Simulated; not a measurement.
# The cost of calculations on VN4H12O

VN4H12O has 18 atoms, and is taken here with a charge of +2 and with spin multiplicity 2. A run at the RPA@PBE/def2-TZVP level (272 basis functions) needed 25 s, on 4 threads of an Intel Xeon Platinum 8259CL (Cascade Lake), building on an earlier run. Every run below took under a minute.

Neighbour distances: V–O 1.54 Å, V–N 2.16 Å, N–H 1.04 Å. Single points, computed with an electronic-structure code. Settings: unrestricted; no search from other starts. Hardware for each run: 4 threads of an Intel Xeon Platinum 8259CL (Cascade Lake).

| Method | Basis | Energy (hartree) | Correlation energy (hartree) | Wall time | Notes |
| --- | --- | --- | --- | --- | --- |
| PBE-D4 | def2-TZVP (272 functions) | −1244.64135 | – | 14 s | started from an earlier run; also forces |
| r²SCAN-D4 | def2-TZVP (272 functions) | −1245.01879 | – | 20 s | started from an earlier run |
| HF | 6-31G (96 functions) | −1241.93056 | – | 11 s |  |
| CAM-B3LYP-D4 | def2-TZVP (272 functions) | −1245.10217 | – | 27 s | started from an earlier run |
| PBE0-D4 | def2-TZVP (272 functions) | −1244.64276 | – | 23 s | started from an earlier run |
| ωB97M-V | def2-TZVP (272 functions) | −1244.97974 | – | 48 s | started from an earlier run |
| MP2 | def2-TZVP (272 functions) | −1243.72606 | −1.48612 | 59 s | 10 frozen orbitals; started from an earlier run |
| RPA@PBE | def2-TZVP (272 functions) | −1244.55766 | −2.44740 | 25 s | 10 frozen orbitals; started from an earlier run |

No ratio to PBE-D4/def2-TZVP is drawn for the higher levels, since the runs differ in settings. ⟨S²⟩ of the unrestricted determinant reaches 1.45, against 0.75 for a pure spin state.

The RPA@PBE/def2-TZVP run was launched with `dft run in.yaml --threads 4 --pin off --events-out ev --progress --plain --max-ram 8704MiB`.

Each time is the wall time of a single run on a shared host, where other jobs can slow it. The times of the program are those of a development build of December 2026. The results hold for the settings shown, and need not be converged.
